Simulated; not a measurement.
What PBE and CCSD(T) cost for CH4BS

CH4BS has 7 atoms, and is taken here as neutral and with spin multiplicity 2. A run at the CCSD(T)/def2-TZVPP level (160 basis functions) finished in 68 s, on 2 threads of an Arm Neoverse V2. Every run below took under five minutes.

Neighbour distances include: B–S 1.95 Å, B–C 1.39 Å, S–H 1.35 Å, C–H 1.07 Å. Single points, run with an electronic-structure code. Settings: def2-TZVPP (160 functions); unrestricted. Each run used 2 threads of an Arm Neoverse V2.

Method     Energy (hartree)  Correlation energy (hartree)  Wall time  Notes
PBE-D4     −463.18908        –                             3.0 s
r²SCAN-D4  −463.38823        –                             6.0 s
B3LYP-D4   −463.48938        –                             3.6 s
PBE0-D4    −463.23057        –                             3.4 s
ωB97M-V    −463.38701        –                             11 s
CCSD(T)    −462.81752        −0.49782                      68 s       7 frozen orbitals

No ratio to PBE-D4 is drawn for the higher levels, because of different settings or searches for a lower state. ⟨S²⟩ of the unrestricted determinant reaches 0.94, against 0.75 for a pure spin state.

The CCSD(T) run was launched with:
    dft run in.yaml --threads 2 --pin off --events-out ev --progress --plain --max-ram 4352MiB

Times are wall-clock times, each measured once on a host shared with other jobs, which makes it rough. The times of the program are those of a development build of December 2026. Unless noted, its times include a search for a lower state from other starts. The results hold for the settings shown, and need not be converged.
